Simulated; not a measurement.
# How long does CCSD(T) take for CH7B6?

CH7B6 has 14 atoms, and is taken here with a charge of −1 and with spin multiplicity 1. A run at the CCSD(T)/def2-SVPD level (196 basis functions) needed 32 s, on 4 threads of an Intel Xeon at 2.6 GHz, building on an earlier run. Every run below took under a minute.

Neighbour distances: B–C 1.74 Å, B–B 1.65 to 1.83 Å, C–H 1.10 Å, B–H 1.21 to 1.22 Å. Single points, computed with an electronic-structure code. Settings: no search from other starts. Hardware for each run: 4 threads of an Intel Xeon at 2.6 GHz.

| Method | Basis | Energy (hartree) | Correlation energy (hartree) | HOMO–LUMO gap (eV) | Wall time | Notes |
| --- | --- | --- | --- | --- | --- | --- |
| PBE-D4 | def2-TZVPD (322 functions) | −191.26320 | – | 4.25 | 4.3 s | started from an earlier run; also forces |
| revPBE-D4 | def2-TZVPD (322 functions) | −191.55093 | – | 4.11 | 3.4 s | started from an earlier run |
| r²SCAN-D4 | def2-TZVPD (322 functions) | −191.43330 | – | 5.05 | 5.5 s | started from an earlier run |
| HF | STO-3G (42 functions) | −187.63480 | – | 18.48 | 0.20 s |  |
| CAM-B3LYP-D4 | def2-TZVPD (322 functions) | −191.40752 | – | 7.37 | 5.5 s | started from an earlier run |
| HSE06-D4 | def2-TZVPD (322 functions) | −191.29445 | – | 5.10 | 4.8 s | started from an earlier run |
| PBE0-D4 | def2-TZVPD (322 functions) | −191.31062 | – | 5.73 | 6.0 s | started from an earlier run |
| MP2 | def2-TZVPD (322 functions) | −190.93983 | −0.85503 | – | 6.5 s | 7 frozen orbitals; started from an earlier run |
| CCSD(T) | def2-SVPD (196 functions) | −190.73074 | −0.83211 | – | 32 s | 7 frozen orbitals; started from an earlier run |

No ratio to PBE-D4/def2-TZVPD is drawn for the higher levels, since the runs differ in settings.

The CCSD(T)/def2-SVPD run was launched with `dft run in.yaml --threads 4 --pin off --events-out ev --progress --plain --max-ram 4787MiB`.

Each time is the wall time of a single run on a host shared with other jobs, which makes it rough. The program was a development build of December 2026, and later builds may differ in speed. Results belong to these settings; their convergence is not shown here.
